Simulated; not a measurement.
HfSi2H4O3Cl2: results and run times by method

HfSi2H4O3Cl2 has 12 atoms, and is taken here as neutral and with spin multiplicity 3, which need not be its ground state. A run at the PBE0-D4/def2-TZVP level (305 basis functions) needed 93 s, on 4 threads of an Arm Neoverse N1. Every run below took under five minutes.

Neighbour distances include: Hf–Cl 2.37 Å, Hf–Si 3.35 Å, Hf–O 1.94 Å, Si–O 1.66 to 1.68 Å. Single points, run with an electronic-structure code. Settings: def2-TZVP (305 functions); unrestricted; no search from other starts; core potential. Each run used 4 threads of an Arm Neoverse N1.

Method     Energy (hartree)  Wall time  Notes
PBE-D4     −1775.04109       51 s       started from an earlier run
r²SCAN-D4  −1775.72997       2.2 min    started from an earlier run
PBE0-D4    −1775.11080       93 s

No ratio to PBE-D4 is drawn for r²SCAN-D4 or PBE0-D4, because of different settings or a start from an earlier run.

The PBE0-D4 run was launched with:
    dft run in.yaml --threads 4 --pin off --events-out ev --progress --plain --max-ram 4787MiB

Times are wall-clock times, each measured once on a host shared with other jobs, which makes it rough. The times of the program are those of a development build of December 2026. The results hold for the settings shown, and need not be converged.
